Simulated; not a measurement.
The cost of calculations on Hg3H12Te3

Hg3H12Te3 has 18 atoms, and is taken here as neutral and with spin multiplicity 1. A geometry optimisation at the r²SCAN-D4/def2-SVP level (234 basis functions) finished in 59 s, on 4 threads of an Arm Neoverse V2.

Neighbour distances at the start: Hg–Te 2.99 Å, Hg–H 1.65 Å, Te–H 1.61 Å. Geometry optimisations, computed with an electronic-structure code. Settings: def2-SVP (234 functions); no search from other starts; core potential.

Method     Energy (hartree)  HOMO–LUMO gap (eV)  Dipole (D)  Wall time  Hardware
PBE-D4     −1271.62267       3.52                0.09        29 s       4 threads, Arm Neoverse V1
r²SCAN-D4  −1272.06628       4.06                0.08        59 s       4 threads, Arm Neoverse V2

No cost ratio is given, since the runs differ in hardware.

The r²SCAN-D4 run was launched with:
    dft run in.yaml --threads 4 --pin off --events-out ev --progress --plain --max-ram 4787MiB

Times are wall-clock times, each measured once on a shared host, where other jobs can slow it. The times of the program are those of a development build of December 2026. Results belong to these settings; their convergence is not shown here.
